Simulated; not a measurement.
# BSi2H5O at 11 levels of theory: results, times and hardware

BSi2H5O (SMILES [SiH3][SiH]1BO1) has 9 atoms, and is taken here as neutral and with spin multiplicity 1. A run at the CCSD(T)/def2-TZVPP level (216 basis functions) needed 69 s, on 2 threads of an Arm Neoverse V2. Every run below took under five minutes.

Neighbour distances include: Si–Si 2.33 Å, Si–O 1.77 Å, B–Si 1.91 Å, B–O 1.34 Å. Single points, computed with an electronic-structure code. Each run used 2 threads of an Arm Neoverse V2.

| Method | Basis | Energy (hartree) | Correlation energy (hartree) | HOMO–LUMO gap (eV) | Dipole (D) | Wall time | Notes |
| --- | --- | --- | --- | --- | --- | --- | --- |
| LDA | def2-TZVPP (216 functions) | −678.95998 | – | 3.70 | – | 1.4 s |  |
| revPBE-D4 | def2-TZVPP (216 functions) | −682.00065 | – | 3.84 | – | 2.4 s |  |
| B97M-V | def2-TZVPP (216 functions) | −681.97494 | – | 4.23 | – | 13 s |  |
| r²SCAN-D4 | def2-TZVPP (216 functions) | −682.02603 | – | 4.25 | 0.95 | 6.0 s | also forces |
| HSE06-D4 | def2-TZVPP (216 functions) | −681.75493 | – | 5.02 | – | 3.4 s |  |
| PBE0-D4 | def2-TZVPP (216 functions) | −681.77392 | – | 5.79 | – | 3.3 s |  |
| r²SCANh-D4 | def2-TZVPP (216 functions) | −682.01665 | – | 4.97 | – | 5.5 s |  |
| PBE-QIDH | def2-TZVPP (216 functions) | −681.57949 | – | – | – | 6.5 s | 12 frozen orbitals |
| MP2 | def2-QZVPP (404 functions) | −681.03184 | −0.61788 | – | – | 19 s | 12 frozen orbitals |
| RPA@PBE | def2-TZVPP (216 functions) | −681.34804 | −1.01420 | – | – | 5.5 s | 12 frozen orbitals |
| CCSD(T) | def2-TZVPP (216 functions) | −681.03663 | −0.64540 | – | – | 69 s | 12 frozen orbitals |

With matching settings and hardware, PBE-QIDH/def2-TZVPP took about 4.5 times as long as LDA/def2-TZVPP, RPA@PBE/def2-TZVPP about 3.8 times and CCSD(T)/def2-TZVPP about 48 times. No ratio to LDA/def2-TZVPP is drawn for r²SCAN-D4/def2-TZVPP or MP2/def2-QZVPP, since the runs differ in settings.

The CCSD(T)/def2-TZVPP run was launched with `dft run in.yaml --threads 2 --pin off --events-out ev --progress --plain --max-ram 4352MiB`.

Times are wall-clock times, each measured once on a host shared with other jobs, which makes it rough. The program was a development build of December 2026, and later builds may differ in speed. Unless noted, its times include a search for a lower state from other starts. Results belong to these settings; their convergence is not shown here.
